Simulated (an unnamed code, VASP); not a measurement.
# Hg3Cd5Te8 at 3 levels of theory: results, times and hardware

The system is an interface cell of composition Hg3Cd5Te8. A run at the HSE06 level (16 atoms, 4×3×1 k mesh) needed 13 s in the unnamed code, on one NVIDIA GB200 GPU and 8 threads of an Arm Neoverse V2.

Cell: 16 atoms, edges of 4.589, 6.489 and 18.404 Å, angles of 90°. Single points with forces, populations and analysis of states, run with the unnamed code. Settings: a 4×3×1 k mesh; no spin polarisation. Hardware for each run: one NVIDIA GB200 GPU and 8 threads of an Arm Neoverse V2.
- r²SCAN (plane waves to 500 eV with PAW): 2.5 s; gap 0.40 eV, largest force 0.016 eV/Å
- HSE06 (plane waves to 420 eV with PAW): 13 s; gap 0.79 eV, largest force 0.033 eV/Å

No cost ratio is given, since the runs differ in settings.

The cell is the same as above. Single points with forces and stress, run with VASP 6.6.1. Settings: no spin polarisation. Each run used 1 MPI rank on an Intel Xeon.
- PBEsol (plane waves to 400 eV with PAW (Cd, Hg, Te); 6×4×2 mesh): no gap, largest force 0.006 eV/Å
- r²SCAN (plane waves to 440 eV with PAW (Cd, Hg, Te); 4×3×1 mesh; also fields on a grid): gap 0.40 eV, largest force 0.015 eV/Å

The HSE06 run was launched with `dft run in.yaml --threads 8 --pin off --max-ram 118750MiB --runs-dir r --events-out ev --progress --plain --backend cuda --devices 0, --max-vram 170GiB`.

Times are wall-clock times, each measured once on a shared host, where other jobs can slow it. Other jobs may have used the GPU too. The times of the unnamed code are those of a development build of December 2026. Gaps lie between the cell's highest filled and lowest empty level on the k mesh. The results hold for the settings shown, and need not be converged.
